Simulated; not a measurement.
# Al36N36H2O at 4 levels of theory: results, times and hardware

The system is a slab of composition Al36N36H2O. A run at the HSE06-D3(BJ) level (75 atoms, 1×1×1 k mesh) took 37 s, on 8 threads of an Intel Xeon 6975P-C (Granite Rapids). Every run below took under a minute.

Cell: 75 atoms, edges of 9.336, 9.964 and 21.788 Å, angles of 90°. Single points, run with an electronic-structure code. Settings: a 1×1×1 k mesh; no spin polarisation.
- LDA (plane waves to 420 eV with PAW; also forces): 3.2 s on 8 threads of an Intel Xeon 6975P-C (Granite Rapids); gap 1.48 eV, largest force 2.821 eV/Å
- PBE (plane waves to 420 eV with PAW; also forces): 3.3 s on 8 threads of an Intel Xeon 6975P-C (Granite Rapids); gap 1.47 eV, largest force 2.519 eV/Å
- r²SCAN (plane waves to 500 eV with PAW; also forces): 16 s on 8 threads of an Intel Xeon 6975P-C (Granite Rapids); gap 1.80 eV, largest force 2.910 eV/Å
- HSE06-D3(BJ) (plane waves to 420 eV with PAW): 37 s on 8 threads of an Intel Xeon 6975P-C (Granite Rapids); gap 2.48 eV
- HSE06-D3(BJ) (plane waves to 420 eV with PAW): 9.2 s on one NVIDIA H100 GPU and 4 threads of an AMD EPYC 7R13 (Zen 3); gap 2.48 eV

No ratio to PBE is drawn for r²SCAN, HSE06-D3(BJ) (CPU) or HSE06-D3(BJ) (GPU), since the runs differ in hardware or settings. From PBE to HSE06-D3(BJ) (CPU) the gap goes from 1.47 to 2.48 eV. The forces show that the atoms are well away from equilibrium.

The HSE06-D3(BJ) (CPU) run was launched with `dft run input.yaml --threads 8 --pin off --max-ram 15360MiB --backend cpu --events-out ev --progress --plain --runs-dir out`.

Each time is the wall time of a single run on a host shared with other jobs, which makes it rough. Other jobs may have used the GPU too. The times of the program are those of a development build of December 2026. Gaps lie between the cell's highest filled and lowest empty level on the k mesh. The results hold for the settings shown, and need not be converged.
